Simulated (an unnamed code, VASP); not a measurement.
# ErO at 2 levels of theory: results, times and hardware

The system is a crystal of composition ErO. A run at the r²SCAN+U level (2 atoms, 7×7×6 k mesh) needed 13 min in VASP, with 1 MPI rank on an AMD EPYC (Zen 5).

Starting cell: 2 atoms, space group P-6m2, edges of 3.217, 3.217 and 3.139 Å, angles of 90°, 90° and 120°, 14.07 Å³ per atom. Relaxation of cell and atoms, computed with the unnamed code. Further output: fields on a grid. Settings: plane waves to 770 eV with PAW (another set); an 18×18×18 k mesh; no spin polarisation; PBE. Result: relaxed volume 13.85 Å³/atom, no gap.

Another cell: 2 atoms, space group P-6m2, edges of 3.049, 3.049 and 2.976 Å, angles of 90°, 90° and 120°, 11.98 Å³ per atom. Single point with forces, stress and populations, run with VASP 6.6.1. Settings: plane waves to 800 eV with PAW (Er, O); a 7×7×6 k mesh; spin-polarised. r²SCAN+U (U = 3 eV on Er) took 13 min with 1 MPI rank on an AMD EPYC (Zen 5). Result: no gap, pressure 29.4 GPa, net moment 3.51 μB.

The time of r²SCAN+U includes a first step with PBE, which took 2.2 min.

Each step of the r²SCAN+U run was launched with `mpirun -np 1 vasp_std > vasp.out`.

Each time is the wall time of a single run on a shared host, where other jobs can slow it. The unnamed code was a development build of December 2026. Some runs may not have reached the lowest state. The results hold for the settings shown, and need not be converged.
